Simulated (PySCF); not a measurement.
# The cost of calculations on C3H7FGaN

C3H7FGaN (SMILES CC#[N+][GaH2-][CH2]F) has 13 atoms, and is taken here as neutral and with spin multiplicity 1. An NMR calculation at the PBE0/pcSseg-1 level (161 basis functions) needed 19 s in PySCF, on 1 thread of an Arm Neoverse V1.

Neighbour distances include: Ga–N 2.14 Å, Ga–C 2.02 Å, C–F 1.40 Å, C–N 1.15 Å. NMR calculations, run with PySCF 2.14.0 (with in-house routines). Settings: density fitting. Each one ran with 1 thread of an Arm Neoverse V1.

| Method | Basis | Mean C shielding (ppm) | Mean H shielding (ppm) | HOMO–LUMO gap (eV) | Wall time | Notes |
| --- | --- | --- | --- | --- | --- | --- |
| PBE0 | pcSseg-1 (161 functions) | 109.1 | 27.61 | 6.87 | 19 s | continuum solvent, water |
| ωB97X-D | pcSseg-2 (341 functions) | 109.3 | 27.82 | 9.96 | 93 s |  |

No ratio is drawn from the two times, since the runs differ in settings.

Times are wall-clock times, each measured once on a host shared with other jobs, which makes it rough. Results belong to these settings; their convergence is not shown here.
